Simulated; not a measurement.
# What r²SCAN and CCSD(T) cost for CHS2Sn

CHS2Sn (SMILES [CH]1=[Sn][S]S1) has 5 atoms, and is taken here as neutral and with spin multiplicity 2. A run at the CCSD(T)/def2-SVP level (81 basis functions) finished in 61 s, on 1 thread of an AMD EPYC (Zen 3). Every run below took under five minutes.

Neighbour distances include: Sn–S 2.59 Å, Sn–C 2.19 Å, S–S 2.10 Å, C–S 1.68 Å. Single points, run with an electronic-structure code. Settings: unrestricted; core potential. Each one ran with 1 thread of an AMD EPYC (Zen 3).
- MP2 (def2-TZVPP, 179 functions; 15 frozen orbitals): 79 s; energy −1047.67686 hartree, correlation energy −0.79419 hartree
- CCSD(T) (def2-SVP, 81 functions; 15 frozen orbitals): 61 s; energy −1047.07191 hartree, correlation energy −0.52558 hartree

No ratio is drawn from the two times, since the runs differ in settings.

Another geometry was used too. Neighbour distances include: Sn–S 2.53 Å, Sn–C 2.18 Å, S–S 2.06 Å, C–S 1.70 Å. Single point, computed with an electronic-structure code. Settings: def2-SVP (81 functions); unrestricted; no search from other starts; core potential. r²SCAN-D4 took 13 s on 1 thread of an AMD EPYC (Zen 3). Result: energy −1049.09931 hartree.

The CCSD(T)/def2-SVP run was launched with `dft run input.yaml --threads 1 --pin off --max-ram 2610MiB --events-out events.jsonl --progress --plain --runs-dir runs`.

Each time is the wall time of a single run on a shared host, where other jobs can slow it. The program was a development build of December 2026, and later builds may differ in speed. Unless noted, its times include a search for a lower state from other starts. The results hold for the settings shown, and need not be converged.
